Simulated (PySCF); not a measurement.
# Timings for C2H6NaO: PBE, PBE0 and more

C2H6NaO has 10 atoms, and is taken here with a charge of +1 and with spin multiplicity 1. A run at the PBE0-D3(BJ)/def2-TZVP level (161 basis functions) needed 3.3 s in PySCF, on 1 thread of an Arm Neoverse V2. Every run below took under ten seconds.

Neighbour distances: Na–O 2.18 Å, C–O 1.42 Å, C–H 1.10 Å. Single points, computed with PySCF 2.14.0 (with in-house routines). Settings: def2-TZVP (161 functions); density fitting. Each run used 1 thread of an Arm Neoverse V2.

| Method | Energy (hartree) | HOMO–LUMO gap (eV) | Wall time |
| --- | --- | --- | --- |
| PBE-D3(BJ) | −316.89880 | 4.64 | 7.9 s |
| B97-2 | −317.15246 | 6.66 | 3.6 s |
| PBE0-D3(BJ) | −316.93029 | 6.92 | 3.3 s |
| ωB97X-D3(BJ) | −317.28619 | 10.83 | 4.0 s |

With matching settings and hardware, PBE0-D3(BJ) took about 0.41 times as long as PBE-D3(BJ). A ratio under one can come from fewer iterations or a quieter host.

Times are wall-clock times, each measured once on a shared host, where other jobs can slow it. Results belong to these settings; their convergence is not shown here.
